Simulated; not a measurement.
# What PBE and HSE06 cost for NiZnF6

The system is a crystal of composition NiZnF6. A run at the HSE06 level (8 atoms, 4×4×4 k mesh) needed 1.7 min, on 4 threads of an Arm Neoverse V1.

Cell: 8 atoms, space group R-3, edges of 5.180 Å, angles of 55.7°, 11.05 Å³ per atom. Single points with forces, stress and bands on a path, run with an electronic-structure code. Settings: no spin polarisation. Each run used 4 threads of an Arm Neoverse V1.
- PBE (plane waves to 420 eV with PAW; 6×6×6 mesh): 5.7 s; gap 1.31 eV, pressure 7.3 GPa, largest force 0.382 eV/Å
- r²SCAN (plane waves to 500 eV with PAW; 6×6×6 mesh): 9.0 s; gap 1.90 eV, pressure 0.0 GPa, largest force 0.000 eV/Å
- HSE06 (plane waves to 420 eV with PAW; 4×4×4 mesh): 1.7 min; gap 3.70 eV, pressure 0.7 GPa, largest force 0.523 eV/Å
- PBE0 (plane waves to 420 eV with PAW; 4×4×4 mesh): 1.7 min; gap 4.46 eV, pressure 0.6 GPa, largest force 0.528 eV/Å

No ratio to PBE is drawn for r²SCAN, HSE06 or PBE0, since the runs differ in settings.

Starting cell: 8 atoms, space group R-3, edges of 5.273 Å, angles of 56.7°, 11.97 Å³ per atom. Relaxation of cell and atoms, computed with an electronic-structure code. Settings: plane waves to 500 eV with PAW; a 6×6×6 k mesh; no spin polarisation. r²SCAN took 53 s on 4 threads of an Arm Neoverse V1. Result: relaxed volume 11.05 Å³/atom, gap 1.90 eV.

The HSE06 run was launched with `dft run input.yaml --threads 4 --pin off --max-ram 5529MiB --backend cpu --events-out ev --progress --plain --runs-dir out`.

Times are wall-clock times, each measured once on a host shared with other jobs, which makes it rough. The program was a development build of December 2026, and later builds may differ in speed. Gaps are read on the k mesh, which can miss the band edges. Results belong to these settings; their convergence is not shown here.
